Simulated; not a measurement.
# What PBE and r²SCAN cost for Cd2BiF

The system is a crystal of composition Cd2BiF. A run at the r²SCAN level (8 atoms, 8×8×4 k mesh) finished in 66 s, on 1 thread of an Arm Neoverse V2.

Cell: 8 atoms, space group P4/nmm, edges of 4.175, 4.175 and 10.159 Å, angles of 90°, 22.13 Å³ per atom. Single points with forces and stress, run with an electronic-structure code. Settings: no spin polarisation. Each run used 1 thread of an Arm Neoverse V2.

| Method | Basis | k mesh | Gap (eV) | Pressure (GPa) | Largest force (eV/Å) | Wall time |
| --- | --- | --- | --- | --- | --- | --- |
| PBE | PAW, 420 eV | 6×6×2 | none | 0.0 | 0.050 | 14 s |
| r²SCAN | PAW, 500 eV | 8×8×4 | none | −2.4 | 0.144 | 66 s |

No ratio is drawn from the two times, since the runs differ in settings.

The r²SCAN run was launched with `dft run input.yaml --threads 1 --pin off --max-ram 2560MiB --backend cpu --events-out ev --progress --plain --runs-dir out`.

Each time is the wall time of a single run on a host shared with other jobs, which makes it rough. The program was a development build of December 2026, and later builds may differ in speed. The results hold for the settings shown, and need not be converged.
